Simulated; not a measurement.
# What PBE and HSE06 cost for Si18N24Cl

The system is a supercell of composition Si18N24Cl. A run at the HSE06 level (43 atoms, 1×1×1 shifted k mesh) needed 25 s, on one NVIDIA H100 GPU and 2 threads of an AMD EPYC 7R13 (Zen 3), building on an earlier run.

Cell: 43 atoms, edges of 7.663, 7.663 and 8.778 Å, angles of 90°, 90° and 120°, 10.38 Å³ per atom. Single points with forces, run with an electronic-structure code. Settings: a 1×1×1 shifted k mesh; spin-polarised; total moment held. Each one ran with one NVIDIA H100 GPU and 2 threads of an AMD EPYC 7R13 (Zen 3).
- PBE (plane waves to 420 eV with PAW (an earlier set); started from an earlier run): 1.7 s; gap 0.67 eV, largest force 0.011 eV/Å, net moment 1.00 μB
- r²SCAN (plane waves to 500 eV with PAW (an earlier set)): 2.7 s; gap 0.94 eV, largest force 0.205 eV/Å, net moment 1.00 μB
- HSE06 (plane waves to 420 eV with PAW (an earlier set); started from an earlier run; also populations, field gradients and analysis of states): 25 s; gap 1.86 eV, largest force 0.463 eV/Å, net moment 1.00 μB

No ratio to PBE is drawn for r²SCAN or HSE06, since the runs differ in settings. The gap is 1.19 eV wider with HSE06 than with PBE. At one k point in this cell, the results of HSE06 may be off.

Times are wall-clock times, each measured once on a shared host, where other jobs can slow it. Other jobs may have used the GPU too. The program was a development build of December 2026, and later builds may differ in speed. With spin, its times can include a search for a lower state. Gaps lie between the cell's highest filled and lowest empty level on the k mesh. The 1×1×1 mesh is coarse, and a denser one would cost more. Results belong to these settings; their convergence is not shown here.
